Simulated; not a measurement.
# CH4GeSn: results and run times by method

CH4GeSn (SMILES [CH2]1[GeH2][Sn]1) has 7 atoms, and is taken here as neutral and with spin multiplicity 1. A run at the r²SCAN-D4/def2-SVP level (92 basis functions) finished in 1.3 s, on 2 threads of an Intel Xeon at 2.7 GHz. Every run below took under ten seconds.

Neighbour distances include: Sn–Ge 2.58 Å, Sn–C 2.21 Å, Ge–C 2.05 Å, Ge–H 1.52 Å. Single points, run with an electronic-structure code. Each run used 2 threads of an Intel Xeon at 2.7 GHz.

| Method | Basis | Energy (hartree) | Wall time | Notes |
| --- | --- | --- | --- | --- |
| r²SCAN-D4 | def2-SVP (92 functions) | −2331.51372 | 1.3 s | no search from other starts; core potential |
| HF | STO-3G (54 functions) | −8054.71558 | 0.79 s |  |

No cost ratio is given, since the runs differ in settings.

The r²SCAN-D4/def2-SVP run was launched with `dft run input.yaml --threads 2 --pin off --max-ram 4350MiB --events-out events.jsonl --progress --plain --runs-dir runs`.

Each time is the wall time of a single run on a shared host, where other jobs can slow it. The times of the program are those of a development build of December 2026. Unless noted, its times include a search for a lower state from other starts. The results hold for the settings shown, and need not be converged.
